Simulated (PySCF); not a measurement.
# What ωB97X-D and PBE0 cost for C5H6N2O

C5H6N2O (SMILES CN=Cc1cnco1) has 14 atoms, and is taken here as neutral and with spin multiplicity 1. An NMR calculation at the PBE0/pcSseg-1 level (166 basis functions) needed 30 s in PySCF, on 1 thread of an Arm Neoverse N1. Every run below took under five minutes.

Neighbour distances: C–O 1.33 to 1.36 Å, C–N 1.26 to 1.42 Å, C–C 1.37 to 1.44 Å, C–H 1.07 to 1.10 Å. NMR calculation with field gradients, run with PySCF 2.14.0 (with in-house routines). Settings: pcSseg-1 (166 functions); density fitting. PBE0 took 30 s on 1 thread of an Arm Neoverse N1. Result: mean C shielding 55.9 ppm, mean H shielding 25.72 ppm, HOMO–LUMO gap 5.49 eV.

Another geometry was used too. Neighbour distances: C–O 1.30 to 1.37 Å, C–N 1.26 to 1.48 Å, C–C 1.39 to 1.45 Å, C–H 1.06 to 1.13 Å. TDDFT calculation with polarisability, run with PySCF 2.14.0 (with in-house routines). Settings: def2-SVPD (211 functions); density fitting. ωB97X-D (5 singlets and 2 triplets) took 65 s on 1 thread of an Intel Xeon at 2.5 GHz. Result: lowest singlet excitation 4.52 eV, HOMO–LUMO gap 8.99 eV.

Each time is the wall time of a single run on a host shared with other jobs, which makes it rough. Results belong to these settings; their convergence is not shown here.
